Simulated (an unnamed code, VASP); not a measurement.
# Al16N15O: results and run times by method

The system is a supercell of composition Al16N15O with a charge of +1 per cell. A run at the HSE06 level (32 atoms, 1×1×1 shifted k mesh) took 25 s in the unnamed code, on one NVIDIA H100 GPU and 2 threads of an AMD EPYC 7R13 (Zen 3), building on an earlier run.

Cell: 32 atoms, edges of 6.260, 6.260 and 10.036 Å, angles of 90°, 90° and 120°, 10.65 Å³ per atom. Single points with forces, computed with the unnamed code. Settings: a 1×1×1 shifted k mesh; no spin polarisation. Each one ran with one NVIDIA H100 GPU and 2 threads of an AMD EPYC 7R13 (Zen 3).
- PBE (plane waves to 550 eV with PAW): 14 s; gap 5.66 eV, largest force 0.020 eV/Å
- r²SCAN (plane waves to 500 eV with PAW): 15 s; gap 6.33 eV, largest force 0.042 eV/Å
- HSE06 (plane waves to 420 eV with PAW; started from an earlier run; also populations and analysis of states): 25 s; gap 7.11 eV, largest force 0.048 eV/Å

No ratio to PBE is drawn for r²SCAN or HSE06, since the runs differ in settings.

Another structure of this composition: 32 atoms, edges of 6.260, 6.260 and 10.035 Å, angles of 90°, 90° and 120°, 10.64 Å³ per atom. Single points with forces and stress, computed with VASP 6.6.1. Settings: a 1×1×1 shifted k mesh; no spin polarisation; symmetry off.
- PBE (plane waves to 520 eV with PAW (Al, N, O)): largest force 0.016 eV/Å
- r²SCAN (plane waves to 580 eV with PAW (Al, N, O)): largest force 0.037 eV/Å
- HSE06 (plane waves to 520 eV with PAW (Al, N, O); PRECFOCK = Fast): largest force 0.049 eV/Å

Each step of the HSE06 (VASP) run was launched with `mpirun -np 1 vasp_std > vasp.out`.

Times are wall-clock times, each measured once on a shared host, where other jobs can slow it. Other jobs may have used the GPU too. The unnamed code was a development build of December 2026, and later builds may differ in speed. Gaps lie between the cell's highest filled and lowest empty level on the k mesh. The 1×1×1 mesh is coarse, and a denser one would cost more. Results belong to these settings; their convergence is not shown here.
